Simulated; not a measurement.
# What PBE and HSE06 cost for GeSi17N23

The system is a supercell of composition GeSi17N23 with a charge of +3 per cell. A run at the HSE06 level (41 atoms, 1×1×1 shifted k mesh) took 19 s, on 8 threads of an Intel Xeon Platinum 8375C (Ice Lake). Every run below took under a minute.

Cell: 41 atoms, edges of 7.663, 7.663 and 8.778 Å, angles of 90°, 90° and 120°, 10.89 Å³ per atom. Single points with forces, run with an electronic-structure code. Settings: no spin polarisation. Each one ran with 8 threads of an Intel Xeon Platinum 8375C (Ice Lake).
- PBE (plane waves to 420 eV with PAW (an earlier set); 2×2×2 shifted mesh): 4.3 s; gap 2.21 eV, largest force 0.177 eV/Å
- r²SCAN (plane waves to 500 eV with PAW (an earlier set); 1×1×1 shifted mesh): 3.8 s; gap 2.67 eV, largest force 0.266 eV/Å
- HSE06 (plane waves to 420 eV with PAW (an earlier set); 1×1×1 shifted mesh): 19 s; gap 3.60 eV, largest force 0.352 eV/Å

No ratio to PBE is drawn for r²SCAN or HSE06, since the runs differ in settings.

The HSE06 run was launched with `dft run input.yaml --threads 8 --pin off --max-ram 18841MiB --backend cpu --events-out ev --progress --plain --runs-dir out`.

Times are wall-clock times, each measured once on a host shared with other jobs, which makes it rough. The program was a development build of December 2026, and later builds may differ in speed. Gaps lie between the cell's highest filled and lowest empty level on the k mesh. The 1×1×1 mesh is coarse, and a denser one would cost more. The results hold for the settings shown, and need not be converged.
